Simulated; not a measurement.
# How long does BHLYP take for WH2O2ClF3?

WH2O2ClF3 (SMILES [OH][W]([OH])([F])([F])([F])[Cl]) has 9 atoms, and is taken here as neutral and with spin multiplicity 3, which need not be its ground state. A run at the BHLYP-D3(BJ)/def2-mTZVP level (169 basis functions) finished in 27 s, on 4 threads of an Arm Neoverse V2. Every run below took under a minute.

Neighbour distances: W–Cl 2.27 Å, W–F 1.86 to 1.90 Å, W–O 1.85 Å, O–H 0.96 Å. Single point, computed with an electronic-structure code. Settings: def2-mTZVP (169 functions); unrestricted; core potential. BHLYP-D3(BJ) took 27 s on 4 threads of an Arm Neoverse V2. Result: energy −978.40809 hartree.

Another geometry was used too. Neighbour distances: W–Cl 2.47 Å, W–F 1.99 to 2.00 Å, W–O 1.78 to 1.82 Å, O–H 0.97 Å. Single point, computed with an electronic-structure code. Settings: def2-SVP (130 functions); unrestricted; no search from other starts; core potential. r²SCAN-D4 took 8.7 s on 2 threads of an Arm Neoverse V2. Result: energy −977.92362 hartree.

The BHLYP-D3(BJ)/def2-mTZVP run was launched with `dft run in.yaml --threads 4 --pin off --events-out ev --progress --plain --max-ram 11315MiB`.

Each time is the wall time of a single run on a host shared with other jobs, which makes it rough. The times of the program are those of a development build of December 2026. Unless noted, its times include a search for a lower state from other starts. The results hold for the settings shown, and need not be converged.
